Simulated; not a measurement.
# Ga48N47: results and run times by method

The system is a supercell of composition Ga48N47 with a charge of +1 per cell. A run at the HSE06 level (95 atoms, 1×1×1 k mesh) finished in 45 s, on one NVIDIA H100 GPU and 4 threads of an AMD EPYC 7R13 (Zen 3). Every run below took under a minute.

Cell: 95 atoms, edges of 9.548, 11.025 and 10.371 Å, angles of 90°, 11.49 Å³ per atom. Single points with forces, populations and analysis of states, run with an electronic-structure code. Settings: no spin polarisation. Each one ran with one NVIDIA H100 GPU and 4 threads of an AMD EPYC 7R13 (Zen 3).

| Method | Basis | k mesh | Gap (eV) | Largest force (eV/Å) | Wall time | Notes |
| --- | --- | --- | --- | --- | --- | --- |
| LDA | PAW, 420 eV | 1×1×1 shifted | 2.74 | 0.227 | 3.7 s | symmetry off |
| PBE | PAW, 420 eV | 1×1×1 shifted | 2.77 | 0.188 | 4.0 s | symmetry off |
| r²SCAN | PAW, 500 eV | 1×1×1 shifted | 3.13 | 0.099 | 6.7 s | symmetry off |
| HSE06 | PAW, 420 eV | 1×1×1 | 3.52 | 0.323 | 45 s |  |
| PBE0 | PAW, 420 eV | 1×1×1 shifted | 4.50 | 0.239 | 58 s | symmetry off |

No ratio to PBE is drawn for r²SCAN, HSE06 or PBE0, because of different settings or a GPU on a shared host. The gap is 1.73 eV wider with PBE0 than with PBE.

The HSE06 run was launched with `dft run in.yaml --threads 4 --pin off --max-ram 42750MiB --runs-dir r --events-out ev --progress --plain --backend cuda --devices 0, --max-vram 37GiB`.

Each time is the wall time of a single run on a host shared with other jobs, which makes it rough. Other jobs may have used the GPU too. The program was a development build of December 2026, and later builds may differ in speed. Gaps lie between the cell's highest filled and lowest empty level on the k mesh. The results hold for the settings shown, and need not be converged.
